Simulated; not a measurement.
# What PBE and PBE0 cost for W3O9

W3O9 has 12 atoms, and is taken here with a charge of −1 and with spin multiplicity 2. A run at the PBE0-D4/def2-SVP level (222 basis functions) needed 34 s, on 4 threads of an Arm Neoverse N1, building on an earlier run.

Neighbour distances: W–W 2.53 to 2.97 Å, W–O 1.73 to 2.09 Å, O–O 1.49 Å. Single points, computed with an electronic-structure code. Settings: def2-SVP (222 functions); unrestricted; no search from other starts; core potential; started from an earlier run. Each run used 4 threads of an Arm Neoverse N1.

| Method | Energy (hartree) | Wall time | Notes |
| --- | --- | --- | --- |
| PBE-D4 | −877.58928 | 24 s | also forces |
| r²SCAN-D4 | −877.86604 | 53 s |  |
| PBE0-D4 | −877.28528 | 34 s |  |

No ratio to PBE-D4 is drawn for r²SCAN-D4 or PBE0-D4, since the runs differ in settings. ⟨S²⟩ of the unrestricted determinant reaches 1.37, against 0.75 for a pure spin state.

The PBE0-D4 run was launched with `dft run in.yaml --threads 4 --pin off --events-out ev --progress --plain --max-ram 6963MiB`.

Each time is the wall time of a single run on a host shared with other jobs, which makes it rough. The times of the program are those of a development build of December 2026. Results belong to these settings; their convergence is not shown here.
